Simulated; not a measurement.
# CH5AlGeOS at 11 levels of theory: results, times and hardware

CH5AlGeOS has 10 atoms, and is taken here as neutral and with spin multiplicity 1. A run at the CCSD(T)/def2-TZVPP level (264 basis functions) took 6.1 min, on 4 threads of an AMD EPYC 7R43 (Zen 3). Every run below took under ten minutes.

Neighbour distances include: Ge–S 2.35 Å, Al–Ge 2.42 Å, Ge–O 1.78 Å, Al–S 2.43 Å. Single points, run with an electronic-structure code. Each run used 4 threads of an AMD EPYC 7R43 (Zen 3).

| Method | Basis | Energy (hartree) | Correlation energy (hartree) | HOMO–LUMO gap (eV) | Dipole (D) | Wall time | Notes |
| --- | --- | --- | --- | --- | --- | --- | --- |
| LDA | def2-TZVPP (264 functions) | −2827.58694 | – | 3.90 | – | 2.8 s |  |
| BLYP-D4 | def2-TZVPP (264 functions) | −2834.11803 | – | 3.92 | – | 4.6 s |  |
| B97M-V | def2-TZVPP (264 functions) | −2833.51280 | – | 4.36 | – | 20 s |  |
| r²SCAN-D4 | def2-TZVPP (264 functions) | −2833.96034 | – | 4.39 | 2.25 | 11 s | also forces |
| HSE06-D4 | def2-TZVPP (264 functions) | −2833.42563 | – | 4.93 | – | 9.0 s |  |
| PBE0-D4 | def2-TZVPP (264 functions) | −2833.44445 | – | 5.68 | – | 9.0 s |  |
| ωB97X-V | def2-TZVPP (264 functions) | −2833.74732 | – | 9.64 | – | 18 s |  |
| PBE-QIDH | def2-TZVPP (264 functions) | −2832.91760 | – | – | – | 14 s | 21 frozen orbitals |
| MP2 | def2-QZVPP (493 functions) | −2831.86097 | −1.23726 | – | – | 56 s | 21 frozen orbitals |
| RPA@PBE | def2-TZVPP (264 functions) | −2831.96383 | −1.48701 | – | – | 15 s | 21 frozen orbitals |
| CCSD(T) | def2-TZVPP (264 functions) | −2831.55431 | −0.99590 | – | – | 6.1 min | 21 frozen orbitals |

At the same numerical settings on the same kind of machine, PBE-QIDH/def2-TZVPP took about 4.8 times as long as LDA/def2-TZVPP, RPA@PBE/def2-TZVPP about 5.3 times and CCSD(T)/def2-TZVPP about 130 times. No ratio to LDA/def2-TZVPP is drawn for r²SCAN-D4/def2-TZVPP or MP2/def2-QZVPP, since the runs differ in settings.

The CCSD(T)/def2-TZVPP run was launched with `dft run in.yaml --threads 4 --pin off --events-out ev --progress --plain --max-ram 10444MiB`.

Each time is the wall time of a single run on a host shared with other jobs, which makes it rough. The program was a development build of December 2026, and later builds may differ in speed. Unless noted, its times include a search for a lower state from other starts. Results belong to these settings; their convergence is not shown here.
